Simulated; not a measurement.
Ga10P10H28: results and run times by method

Ga10P10H28 has 48 atoms, and is taken here as neutral and with spin multiplicity 1. A run at the PBE0-D4/def2-SVP level (640 basis functions) took 13 s, on one NVIDIA H100 GPU and 5 threads of an AMD EPYC 7R13 (Zen 3), building on an earlier run. Every run below took under a minute.

Neighbour distances: Ga–P 2.34 to 2.45 Å, Ga–H 1.57 to 1.59 Å, P–H 1.43 Å. Single points, run with an electronic-structure code. Settings: def2-SVP (640 functions); no search from other starts; density fitting; started from an earlier run. Hardware for each run: one NVIDIA H100 GPU and 5 threads of an AMD EPYC 7R13 (Zen 3).

Method     Energy (hartree)  HOMO–LUMO gap (eV)  Dipole (D)  Wall time  Notes
PBE-D4     −22671.40678      4.00                –           9.0 s
r²SCAN-D4  −22675.59865      4.41                –           12 s
PBE0-D4    −22672.15836      5.76                6.49        13 s       also forces

No ratio to PBE-D4 is drawn for r²SCAN-D4 or PBE0-D4, because of different settings or a start from an earlier run.

The PBE0-D4 run was launched with:
    dft run in.yaml --threads 5 --pin off --events-out ev --progress --plain --max-ram 66560MiB --backend cuda --devices 0, --max-vram 37GiB

Times are wall-clock times, each measured once on a shared host, where other jobs can slow it. Other jobs may have used the GPU too. The program was a development build of December 2026, and later builds may differ in speed. Results belong to these settings; their convergence is not shown here.
